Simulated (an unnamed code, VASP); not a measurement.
# GaAlO2: LDA and r²SCAN

The system is a crystal of composition GaAlO2. A relaxation of cell and atoms at the r²SCAN level (4 atoms, 12×12×6 k mesh) needed 98 s in the unnamed code, on 1 thread of an Intel Xeon Platinum 8375C (Ice Lake).

Starting cell: 4 atoms, space group P3m1, edges of 3.008, 3.008 and 7.108 Å, angles of 90°, 90° and 120°, 13.92 Å³ per atom. Relaxation of cell and atoms, computed with the unnamed code. Further output: fields on a grid. Settings: plane waves to 500 eV with PAW; a 12×12×6 k mesh; no spin polarisation. r²SCAN took 98 s on 1 thread of an Intel Xeon Platinum 8375C (Ice Lake). Result: relaxed volume 13.99 Å³/atom, gap 0.11 eV.

Starting cell: 4 atoms, space group P3m1, edges of 2.980, 2.980 and 6.891 Å, angles of 90°, 90° and 120°, 13.25 Å³ per atom. Relaxation of cell and atoms, run with VASP 6.6.1. Settings: plane waves to 600 eV with PAW (Al, Ga_d, O); an 18×18×6 k mesh; no spin polarisation; LDA. Result: relaxed volume 13.27 Å³/atom, no gap.

The r²SCAN run was launched with `dft run input.yaml --threads 1 --pin off --max-ram 2560MiB --backend cpu --events-out ev --progress --plain --runs-dir out`.

Each time is the wall time of a single run on a shared host, where other jobs can slow it. The times of the unnamed code are those of a development build of December 2026. Gaps are read on the k mesh, which can miss the band edges. The results hold for the settings shown, and need not be converged.
